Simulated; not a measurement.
# What HF and r²SCAN cost for CH5AlGeSi

CH5AlGeSi has 9 atoms, and is taken here as neutral and with spin multiplicity 1. A run at the r²SCAN-D4/def2-SVP level (107 basis functions) took 3.6 s, on 2 threads of an Intel Xeon at 2.5 GHz (Skylake/Cascade Lake). Every run below took under ten seconds.

Neighbour distances include: Ge–C 1.83 Å, Al–Si 2.44 Å, Si–C 2.10 Å, Al–C 2.07 Å. Single points, run with an electronic-structure code. Hardware for each run: 2 threads of an Intel Xeon at 2.5 GHz (Skylake/Cascade Lake).

| Method | Basis | Energy (hartree) | Wall time | Notes |
| --- | --- | --- | --- | --- |
| r²SCAN-D4 | def2-SVP (107 functions) | −2649.42536 | 3.6 s | no search from other starts |
| HF | STO-3G (46 functions) | −2616.55359 | 0.84 s |  |

No cost ratio is given, since the runs differ in settings.

The r²SCAN-D4/def2-SVP run was launched with `dft run input.yaml --threads 2 --pin off --max-ram 4350MiB --events-out events.jsonl --progress --plain --runs-dir runs`.

Times are wall-clock times, each measured once on a host shared with other jobs, which makes it rough. The times of the program are those of a development build of December 2026. Unless noted, its times include a search for a lower state from other starts. The results hold for the settings shown, and need not be converged.
